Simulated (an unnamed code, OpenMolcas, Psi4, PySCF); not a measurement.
The cost of calculations on CHO2

CHO2 (SMILES O=C[O-]) has 4 atoms, and is taken here with a charge of −1 and with spin multiplicity 3, which need not be its ground state. A run at the CCSD(T)/cc-pVTZ level (104 basis functions) needed 1.7 min in the unnamed code, on 1 thread of an Arm Neoverse V2.

Neighbour distances: C–O 1.25 Å, C–H 1.14 Å. Single points, computed with the unnamed code. Settings: unrestricted.

Method    Basis                    Energy (hartree)  Correlation energy (hartree)  Wall time  Hardware                                       Notes
BLYP      cc-pVTZ (104 functions)  −189.04055        –                             75 s       1 thread, Arm Neoverse V2
PBE       cc-pVTZ (104 functions)  −188.86914        –                             25 s       1 thread, Arm Neoverse V2
r²SCAN    cc-pVTZ (104 functions)  −188.97407        –                             54 s       1 thread, Arm Neoverse V2
HF        cc-pVTZ (104 functions)  −188.08260        –                             12 s       1 thread, Arm Neoverse V2
B3LYP     cc-pVTZ (104 functions)  −189.06639        –                             20 s       1 thread, Arm Neoverse V2
HSE06     cc-pVTZ (104 functions)  −188.84816        –                             20 s       1 thread, Arm Neoverse V2
ωB97M-V   cc-pVTZ (104 functions)  −188.99715        –                             2.3 min    1 thread, Arm Neoverse V2
PBE-QIDH  cc-pVTZ (104 functions)  −188.81686        –                             26 s       1 thread, Arm Neoverse V2                      3 frozen orbitals
MP2       cc-pVTZ (104 functions)  −188.66337        −0.58077                      11 s       1 thread, Arm Neoverse V2                      3 frozen orbitals
RPA@PBE   cc-pVTZ (104 functions)  −188.98631        −0.98315                      38 s       1 thread, Arm Neoverse V2                      3 frozen orbitals
CCSD(T)   cc-pVTZ (104 functions)  −188.70646        −0.62386                      1.7 min    1 thread, Arm Neoverse V2                      3 frozen orbitals
CCSDT     STO-3G (16 functions)    −185.44939        −0.09693                      0.56 s     1 thread, Intel Xeon 6975P-C (Granite Rapids)  3 frozen orbitals
CCSDT(Q)  STO-3G (16 functions)    −185.44946        −0.09699                      0.93 s     1 thread, Intel Xeon 6975P-C (Granite Rapids)  3 frozen orbitals
CCSDTQ    STO-3G (16 functions)    −185.44948        −0.09701                      62 s       1 thread, Intel Xeon 6975P-C (Granite Rapids)  3 frozen orbitals
full CI   STO-3G (16 functions)    −185.44946        –                             2.5 s      1 thread, Intel Xeon 6975P-C (Granite Rapids)  3 frozen orbitals

No ratio to PBE/cc-pVTZ is drawn for the higher levels, because of different hardware or settings or searches for a lower state. The highest filled level lies above zero in at least one run, where the extra charge is then held only by the finite basis. MP2/cc-pVTZ gives 93 % of the correlation energy of CCSD(T)/cc-pVTZ.

The geometry is the same as above. Single points, run with Psi4 1.11. Settings: cc-pVTZ (104 functions); unrestricted.

Method  Energy (hartree)  Correlation energy (hartree)  Hardware                                               Notes
revPBE  −189.01312        –                             1 thread, Intel Xeon Platinum 8259CL (Cascade Lake)    also forces
r²SCAN  −188.97408        –                             1 thread, Intel Xeon Platinum 8259CL (Cascade Lake)
HF      −188.04215        –                             1 thread, Intel Xeon 6975P-C (Granite Rapids)
PBE0    −188.85460        –                             1 thread, Intel Xeon Platinum 8259CL (Cascade Lake)    also forces
B2PLYP  −188.92612        –                             1 thread, AMD EPYC 7R43 (Zen 3)                        3 frozen orbitals; density fitting for correlation
MP2     −188.66875        −0.62660                      1 thread, Intel Xeon 6975P-C (Granite Rapids)          3 frozen orbitals
MP3     −188.66581        −0.62366                      1 thread, Intel Xeon Platinum 8488C (Sapphire Rapids)  3 frozen orbitals
CCSD    −188.67347        −0.63131                      1 thread, Intel Xeon Platinum 8259CL (Cascade Lake)    3 frozen orbitals

With matching settings and hardware, PBE0 took about as long as revPBE. No ratio to revPBE is drawn for the other higher levels, since the runs differ in hardware or settings. The highest filled level lies above zero in at least one run, where the extra charge is then held only by the finite basis. MP2 gives 99 % of the correlation energy of CCSD.

The geometry is the same as above. Single points, run with PySCF 2.14.0. Settings: cc-pVTZ (104 functions); unrestricted.

Method   Energy (hartree)  Correlation energy (hartree)  Hardware                   Notes
PBE      −188.86914        –                             1 thread, Arm Neoverse V1
r²SCAN   −188.97407        –                             1 thread, Arm Neoverse V1
PBE0     −188.85460        –                             1 thread, Arm Neoverse V1
B2PLYP   −188.92611        –                             1 thread, Arm Neoverse V2  3 frozen orbitals
CCSD(T)  −188.70196        −0.65980                      1 thread, Arm Neoverse V1  3 frozen orbitals

The highest filled level lies above zero in at least one run, where the extra charge is then held only by the finite basis.

The geometry is the same as above. Single points, computed with OpenMolcas 26.06. Settings: cc-pVTZ (104 functions); unrestricted. Each run used 1 thread of an Arm Neoverse V2.

Method  Energy (hartree)
BLYP    −189.04053
r²SCAN  −188.97407
HF      −188.04215
B3LYP   −189.06472

The highest filled level lies above zero in at least one run, where the extra charge is then held only by the finite basis.

The CCSD(T)/cc-pVTZ (unnamed code) run was launched with:
    dft run input.yaml --threads 1 --pin off --max-ram 3480MiB --events-out events.jsonl --progress --plain --runs-dir runs

Times are wall-clock times, each measured once on a shared host, where other jobs can slow it. The times of the unnamed code are those of a development build of December 2026. Unless noted, its times include a search for a lower state from other starts. The results hold for the settings shown, and need not be converged.
